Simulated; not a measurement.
# The cost of calculations on Fe3Sb

The system is a crystal of composition Fe3Sb. A run at the r²SCAN level (8 atoms, 4×4×4 k mesh) finished in 15 s, on 1 thread of an Arm Neoverse V2.

Starting cell: 8 atoms, space group P6_3/mmc, edges of 5.494, 5.494 and 4.360 Å, angles of 90°, 90° and 120°, 14.24 Å³ per atom. Relaxation of cell and atoms, run with an electronic-structure code. Further output: populations. Settings: plane waves to 420 eV with PAW; a 12×12×10 k mesh; spin-polarised. PBE took 19 min on 1 thread of an Arm Neoverse V1. Result: relaxed volume 14.29 Å³/atom, no gap, net moment 15.07 μB.

Another cell: 8 atoms, space group P6_3/mmc, edges of 5.431, 5.431 and 4.436 Å, angles of 90°, 90° and 120°, 14.16 Å³ per atom. Single point with forces and stress, computed with an electronic-structure code. Settings: plane waves to 500 eV with PAW; a 4×4×4 k mesh; no spin polarisation. r²SCAN took 15 s on 1 thread of an Arm Neoverse V2. Result: no gap, pressure −23.6 GPa, largest force 0.289 eV/Å.

The r²SCAN run was launched with `dft run input.yaml --threads 1 --pin off --max-ram 2560MiB --backend cpu --events-out ev --progress --plain --runs-dir out`.

Each time is the wall time of a single run on a shared host, where other jobs can slow it. The program was a development build of December 2026, and later builds may differ in speed. With spin, its times can include a search for a lower state. Results belong to these settings; their convergence is not shown here.
